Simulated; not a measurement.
How long does CCSD(T) take for CH3BClMg?

CH3BClMg (SMILES C=[BH-][Mg][Cl]) has 7 atoms, and is taken here with a charge of −1 and with spin multiplicity 1. A run at the CCSD(T)/def2-SVPD level (112 basis functions) took 11 s, on 2 threads of an Arm Neoverse V1. Every run below took under a minute.

Neighbour distances include: Mg–Cl 2.36 Å, Mg–B 2.26 Å, B–C 1.46 Å, C–H 1.11 Å. Single points, computed with an electronic-structure code. Each one ran with 2 threads of an Arm Neoverse V1.

Method   Basis                        Energy (hartree)  Correlation energy (hartree)  Wall time  Notes
MP2      def2-TZVPPD (211 functions)  −724.17641        −0.68882                      3.9 s      8 frozen orbitals
CCSD(T)  def2-SVPD (112 functions)    −723.70202        −0.50124                      11 s       8 frozen orbitals

No cost ratio is given, since the runs differ in settings.

Another geometry was used too. Neighbour distances include: Mg–Cl 2.39 Å, Mg–B 2.05 Å, B–C 1.43 Å, C–H 1.10 Å. Single point, run with an electronic-structure code. Settings: def2-SVPD (112 functions); no search from other starts. r²SCAN-D4 took 2.2 s on 2 threads of an Arm Neoverse V1. Result: energy −724.75712 hartree.

The CCSD(T)/def2-SVPD run was launched with:
    dft run input.yaml --threads 2 --pin off --max-ram 4350MiB --events-out events.jsonl --progress --plain --runs-dir runs

Each time is the wall time of a single run on a host shared with other jobs, which makes it rough. The times of the program are those of a development build of December 2026. Unless noted, its times include a search for a lower state from other starts. Results belong to these settings; their convergence is not shown here.
